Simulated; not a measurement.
# C2H5GaO2 at 11 levels of theory: results, times and hardware

C2H5GaO2 (SMILES CO[C](=O)[GaH2]) has 10 atoms, and is taken here as neutral and with spin multiplicity 1. A run at the CCSD(T)/def2-TZVPP level (242 basis functions) needed 3.1 min, on 4 threads of an Arm Neoverse V2. Every run below took under five minutes.

Neighbour distances: Ga–C 2.01 Å, C–O 1.21 to 1.43 Å, Ga–H 1.56 Å, C–H 1.09 Å. Single points, run with an electronic-structure code. Hardware for each run: 4 threads of an Arm Neoverse V2.

| Method | Basis | Energy (hartree) | Correlation energy (hartree) | HOMO–LUMO gap (eV) | Dipole (D) | Wall time | Notes |
| --- | --- | --- | --- | --- | --- | --- | --- |
| BLYP-D4 | def2-TZVPP (242 functions) | −2154.62700 | – | 3.31 | – | 1.8 s |  |
| revPBE-D4 | def2-TZVPP (242 functions) | −2154.41008 | – | 3.43 | – | 1.7 s |  |
| B97M-V | def2-TZVPP (242 functions) | −2154.18445 | – | 3.76 | – | 9.0 s |  |
| r²SCAN-D4 | def2-TZVPP (242 functions) | −2154.46693 | – | 3.89 | 1.72 | 4.2 s | also forces |
| BHLYP-D4 | def2-TZVPP (242 functions) | −2154.45119 | – | 7.58 | – | 2.9 s |  |
| HSE06-D4 | def2-TZVPP (242 functions) | −2154.07884 | – | 4.76 | – | 3.1 s |  |
| PBE0-D4 | def2-TZVPP (242 functions) | −2154.09101 | – | 5.53 | – | 2.8 s |  |
| PBE-QIDH | def2-TZVPP (242 functions) | −2153.71236 | – | – | – | 4.9 s | 13 frozen orbitals |
| MP2 | def2-QZVPP (467 functions) | −2153.07391 | −1.32698 | – | – | 21 s | 13 frozen orbitals |
| RPA@PBE | def2-TZVPP (242 functions) | −2153.22303 | −1.61168 | – | – | 4.9 s | 13 frozen orbitals |
| CCSD(T) | def2-TZVPP (242 functions) | −2152.77903 | −1.08321 | – | – | 3.1 min | 13 frozen orbitals |

On like hardware and at like settings, PBE-QIDH/def2-TZVPP took about 2.8 times as long as BLYP-D4/def2-TZVPP, RPA@PBE/def2-TZVPP about 2.8 times and CCSD(T)/def2-TZVPP about 110 times. No ratio to BLYP-D4/def2-TZVPP is drawn for r²SCAN-D4/def2-TZVPP or MP2/def2-QZVPP, since the runs differ in settings.

The CCSD(T)/def2-TZVPP run was launched with `dft run in.yaml --threads 4 --pin off --events-out ev --progress --plain --max-ram 10444MiB`.

Times are wall-clock times, each measured once on a host shared with other jobs, which makes it rough. The program was a development build of December 2026, and later builds may differ in speed. Unless noted, its times include a search for a lower state from other starts. Results belong to these settings; their convergence is not shown here.
